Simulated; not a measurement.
# The cost of calculations on CH5NSi

CH5NSi (SMILES C1N[SiH2]1) has 8 atoms, and is taken here as neutral and with spin multiplicity 1. A run at the CCSD(T)/def2-TZVPP level (174 basis functions) needed 26 s, on 2 threads of an Arm Neoverse V1.

Neighbour distances include: Si–N 1.72 Å, Si–C 1.83 Å, C–N 1.49 Å, Si–H 1.48 Å. Single points, run with an electronic-structure code. Hardware for each run: 2 threads of an Arm Neoverse V1.

| Method | Basis | Energy (hartree) | Correlation energy (hartree) | HOMO–LUMO gap (eV) | Dipole (D) | Wall time | Notes |
| --- | --- | --- | --- | --- | --- | --- | --- |
| LDA | def2-TZVPP (174 functions) | −383.36552 | – | 4.53 | – | 1.1 s |  |
| revPBE-D4 | def2-TZVPP (174 functions) | −385.29203 | – | 4.61 | – | 1.6 s |  |
| B97M-V | def2-TZVPP (174 functions) | −385.28135 | – | 5.06 | – | 8.0 s |  |
| r²SCAN-D4 | def2-TZVPP (174 functions) | −385.28172 | – | 5.13 | 1.16 | 4.0 s | also forces |
| HSE06-D4 | def2-TZVPP (174 functions) | −385.11913 | – | 5.90 | – | 2.5 s |  |
| PBE0-D4 | def2-TZVPP (174 functions) | −385.13142 | – | 6.68 | – | 2.4 s |  |
| ωB97X-V | def2-TZVPP (174 functions) | −385.28824 | – | 11.01 | – | 6.0 s |  |
| B2PLYP | def2-TZVPP (174 functions) | −385.15977 | – | – | – | 3.7 s | 7 frozen orbitals |
| MP2 | def2-QZVPP (334 functions) | −384.71596 | −0.53958 | – | – | 14 s | 7 frozen orbitals |
| RPA@PBE | def2-TZVPP (174 functions) | −384.98242 | −0.85649 | – | – | 3.5 s | 7 frozen orbitals |
| CCSD(T) | def2-TZVPP (174 functions) | −384.72003 | −0.55766 | – | – | 26 s | 7 frozen orbitals |

At the same numerical settings on the same kind of machine, B2PLYP/def2-TZVPP took about 3.5 times as long as LDA/def2-TZVPP, RPA@PBE/def2-TZVPP about 3.3 times and CCSD(T)/def2-TZVPP about 25 times. No ratio to LDA/def2-TZVPP is drawn for r²SCAN-D4/def2-TZVPP or MP2/def2-QZVPP, since the runs differ in settings.

The CCSD(T)/def2-TZVPP run was launched with `dft run in.yaml --threads 2 --pin off --events-out ev --progress --plain --max-ram 4352MiB`.

Times are wall-clock times, each measured once on a shared host, where other jobs can slow it. The times of the program are those of a development build of December 2026. Unless noted, its times include a search for a lower state from other starts. The results hold for the settings shown, and need not be converged.
